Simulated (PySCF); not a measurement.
# The cost of calculations on C2H3BrF

C2H3BrF (SMILES FC1C[Br+]1) has 7 atoms, and is taken here with a charge of +1 and with spin multiplicity 1. A run at the B3LYP-D3(BJ)/def2-TZVP level (159 basis functions) finished in 11 s in PySCF, on 1 thread of an Intel Xeon at 2.5 GHz. Every run below took under a minute.

Neighbour distances: C–Br 1.99 to 2.15 Å, C–F 1.28 Å, C–C 1.45 Å, C–H 1.09 to 1.10 Å. Single points, computed with PySCF 2.14.0 (with in-house routines). Settings: density fitting. Hardware for each run: 1 thread of an Intel Xeon at 2.5 GHz.
- B3LYP-D3(BJ) (def2-TZVP, 159 functions; continuum solvent, acetone): 11 s; energy −2751.87107 hartree, HOMO–LUMO gap 6.34 eV
- LC-ωPBE (aug-pcseg-1, 132 functions): 26 s; energy −2750.87364 hartree, HOMO–LUMO gap 11.87 eV

No ratio is drawn from the two times, since the runs differ in settings.

Each time is the wall time of a single run on a host shared with other jobs, which makes it rough. Results belong to these settings; their convergence is not shown here.
